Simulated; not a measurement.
# Si3NH3: results and run times by method

Si3NH3 (SMILES [H+].[NH2+]=[Si-][Si]#[Si-]) has 7 atoms, and is taken here as neutral and with spin multiplicity 1. A run at the r²SCAN-D4/def2-SVP level (83 basis functions) took 1.4 s, on 2 threads of an Intel Xeon Platinum 8488C (Sapphire Rapids). Every run below took under ten seconds.

Neighbour distances: Si–Si 2.19 to 2.26 Å, Si–N 1.72 Å, N–H 1.00 to 1.01 Å. No bond of normal length joins Si3NH2 and H, which come within 1.86 Å. Single points, run with an electronic-structure code. Each run used 2 threads of an Intel Xeon Platinum 8488C (Sapphire Rapids).
- r²SCAN-D4 (def2-SVP, 83 functions; no search from other starts): 1.4 s; energy −924.46869 hartree, HOMO–LUMO gap 1.60 eV
- HF (STO-3G, 35 functions): 0.22 s; energy −912.01599 hartree

No ratio is drawn from the two times, since the runs differ in settings.

The r²SCAN-D4/def2-SVP run was launched with `dft run input.yaml --threads 2 --pin off --max-ram 4350MiB --events-out events.jsonl --progress --plain --runs-dir runs`.

Times are wall-clock times, each measured once on a shared host, where other jobs can slow it. The times of the program are those of a development build of December 2026. Unless noted, its times include a search for a lower state from other starts. Results belong to these settings; their convergence is not shown here.
